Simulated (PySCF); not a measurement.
# The cost of calculations on C6H9N2

C6H9N2 (SMILES c1c[n+](C2CC2)c[nH]1) has 17 atoms, and is taken here with a charge of +1 and with spin multiplicity 1. An NMR calculation at the PBE0/pcSseg-1 level (181 basis functions) took 25 s in PySCF, on 1 thread of an Intel Xeon Platinum 8488C (Sapphire Rapids). Every run below took under a minute.

Neighbour distances: C–N 1.33 to 1.43 Å, C–C 1.36 to 1.50 Å, N–H 1.01 Å, C–H 1.07 to 1.08 Å. NMR calculations, run with PySCF 2.14.0 (with in-house routines). Settings: density fitting. Each run used 1 thread of an Intel Xeon Platinum 8488C (Sapphire Rapids).

| Method | Basis | Mean C shielding (ppm) | Mean H shielding (ppm) | HOMO–LUMO gap (eV) | Wall time | Notes |
| --- | --- | --- | --- | --- | --- | --- |
| LDA | 6-31G* (130 functions) | 124.0 | 27.24 | 5.04 | 17 s |  |
| PBE0 | pcSseg-1 (181 functions) | 111.0 | 26.91 | 7.12 | 25 s | also field gradients |
| WP04 | ANO-RCC-VDZP (157 functions) | 107.6 | 27.13 | 5.93 | 42 s | also field gradients |

No ratio to LDA/6-31G* is drawn for PBE0/pcSseg-1 or WP04/ANO-RCC-VDZP, since the runs differ in settings.

Each time is the wall time of a single run on a host shared with other jobs, which makes it rough. The results hold for the settings shown, and need not be converged.
